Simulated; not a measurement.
C4H9ClSi at 4 levels of theory: results, times and hardware

C4H9ClSi (SMILES C=C[Si](C)(C)Cl) has 15 atoms, and is taken here as neutral and with spin multiplicity 1. A run at the CCSD(T)/def2-SVP level (137 basis functions) needed 67 s, on 2 threads of an AMD EPYC (Zen 3).

Neighbour distances: Si–Cl 2.09 Å, Si–C 1.87 Å, C–C 1.34 Å, C–H 1.10 Å. Single points, computed with an electronic-structure code. Each one ran with 2 threads of an AMD EPYC (Zen 3).

Method   Basis                       Energy (hartree)  Correlation energy (hartree)  HOMO–LUMO gap (eV)  Dipole (D)  Wall time  Notes
PBE0     def2-SVPD (203 functions)   −906.79402        –                             7.40                2.43        19 s       also forces
MP2      def2-TZVPP (334 functions)  −906.28587        −0.98965                      –                   –           35 s       14 frozen orbitals
CCSD(T)  def2-SVP (137 functions)    −905.74436        −0.88448                      –                   –           67 s       14 frozen orbitals

No ratio to PBE0/def2-SVPD is drawn for MP2/def2-TZVPP or CCSD(T)/def2-SVP, since the runs differ in settings.

Another geometry was used too. Neighbour distances: Si–Cl 2.05 Å, Si–C 1.89 to 1.90 Å, C–C 1.32 Å, C–H 1.08 to 1.09 Å. Single point, computed with an electronic-structure code. Settings: def2-SVP (137 functions); no search from other starts. r²SCAN-D4 took 6.0 s on 2 threads of an AMD EPYC (Zen 3). Result: energy −907.08648 hartree, HOMO–LUMO gap 5.77 eV.

The CCSD(T)/def2-SVP run was launched with:
    dft run input.yaml --threads 2 --pin off --max-ram 5220MiB --events-out events.jsonl --progress --plain --runs-dir runs

Each time is the wall time of a single run on a shared host, where other jobs can slow it. The times of the program are those of a development build of December 2026. Unless noted, its times include a search for a lower state from other starts. Results belong to these settings; their convergence is not shown here.
